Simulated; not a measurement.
# CH3AlO2 at 2 levels of theory: results, times and hardware

CH3AlO2 (SMILES O=[C][O][AlH3-]) has 7 atoms, and is taken here with a charge of −1 and with spin multiplicity 2. A run at the r²SCAN-D4/def2-SVPD level (114 basis functions) needed 7.2 s, on 2 threads of an AMD EPYC (Zen 3). Every run below took under ten seconds.

Neighbour distances: Al–O 1.75 Å, C–O 1.22 to 1.26 Å, Al–H 1.60 to 1.61 Å. Single points, run with an electronic-structure code. Settings: unrestricted. Each run used 2 threads of an AMD EPYC (Zen 3).

| Method | Basis | Energy (hartree) | Wall time | Notes |
| --- | --- | --- | --- | --- |
| r²SCAN-D4 | def2-SVPD (114 functions) | −432.50955 | 7.2 s | no search from other starts |
| HF | STO-3G (27 functions) | −425.70888 | 0.58 s |  |

No cost ratio is given, since the runs differ in settings.

The r²SCAN-D4/def2-SVPD run was launched with `dft run input.yaml --threads 2 --pin off --max-ram 4350MiB --events-out events.jsonl --progress --plain --runs-dir runs`.

Each time is the wall time of a single run on a shared host, where other jobs can slow it. The times of the program are those of a development build of December 2026. Unless noted, its times include a search for a lower state from other starts. Results belong to these settings; their convergence is not shown here.
